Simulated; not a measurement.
# Timings for LiGeH3O: PBE, CCSD(T) and more

LiGeH3O has 6 atoms, and is taken here as neutral and with spin multiplicity 1. A run at the CCSD(T)/def2-TZVPP level (140 basis functions) took 16 s, on 2 threads of an Intel Xeon Platinum 8259CL (Cascade Lake). Every run below took under a minute.

Neighbour distances: Ge–O 1.73 Å, Li–O 1.61 Å, Ge–H 1.55 Å. Single points, run with an electronic-structure code. Settings: def2-TZVPP (140 functions). Each run used 2 threads of an Intel Xeon Platinum 8259CL (Cascade Lake).

| Method | Energy (hartree) | Correlation energy (hartree) | HOMO–LUMO gap (eV) | Wall time | Notes |
| --- | --- | --- | --- | --- | --- |
| PBE-D4 | −2161.20982 | – | – | 1.4 s |  |
| r²SCAN-D4 | −2161.58155 | – | – | 2.4 s |  |
| B3LYP-D4 | −2161.69808 | – | – | 1.8 s |  |
| PBE0-D4 | −2161.26818 | – | 5.45 | 1.6 s |  |
| ωB97M-V | −2161.47816 | – | – | 6.0 s |  |
| CCSD(T) | −2160.09150 | −0.58364 | – | 16 s | 10 frozen orbitals |

At the same numerical settings on the same kind of machine, r²SCAN-D4 took about 1.7 times as long as PBE-D4, ωB97M-V about 4.1 times and CCSD(T) about 11 times.

The CCSD(T) run was launched with `dft run in.yaml --threads 2 --pin off --events-out ev --progress --plain --max-ram 4352MiB`.

Each time is the wall time of a single run on a host shared with other jobs, which makes it rough. The program was a development build of December 2026, and later builds may differ in speed. Unless noted, its times include a search for a lower state from other starts. Results belong to these settings; their convergence is not shown here.
